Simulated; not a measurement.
# CrAl11P12: results and run times by method

The system is a supercell of composition CrAl11P12 with a charge of −1 per cell. A run at the HSE06 level (24 atoms, 1×1×1 shifted k mesh) finished in 11 s, on one NVIDIA H100 GPU and 4 threads of an AMD EPYC 7R13 (Zen 3).

Cell: 24 atoms, edges of 7.736, 7.736 and 11.604 Å, angles of 60°, 20.46 Å³ per atom. Single point with forces, populations and analysis of states, run with an electronic-structure code. Settings: plane waves to 420 eV with PAW; a 1×1×1 shifted k mesh; spin-polarised; symmetry off. HSE06 took 11 s on one NVIDIA H100 GPU and 4 threads of an AMD EPYC 7R13 (Zen 3). Result: largest force 0.713 eV/Å.

At one k point in this cell, the results of HSE06 may be off. The forces show that the atoms are well away from equilibrium.

Starting cell: 24 atoms, edges of 7.736, 7.736 and 11.604 Å, angles of 60°, 20.46 Å³ per atom. Its atoms' positions may differ from those above. Relaxation of the atoms, computed with an electronic-structure code. Further output: populations. Settings: plane waves to 420 eV with PAW; a 1×1×1 shifted k mesh; spin-polarised; symmetry off. PBEsol took 3.7 s on one NVIDIA H100 GPU and 4 threads of an AMD EPYC 7R13 (Zen 3). Result: gap 0.39 eV, net moment 4.00 μB.

The HSE06 run was launched with `dft run in.yaml --threads 4 --pin off --max-ram 42750MiB --runs-dir r --events-out ev --progress --plain --backend cuda --devices 0, --max-vram 37GiB`.

Times are wall-clock times, each measured once on a shared host, where other jobs can slow it. Other jobs may have used the GPU too. The program was a development build of December 2026, and later builds may differ in speed. With spin, its times can include a search for a lower state. Gaps lie between the cell's highest filled and lowest empty level on the k mesh. The 1×1×1 mesh is coarse, and a denser one would cost more. Results belong to these settings; their convergence is not shown here.
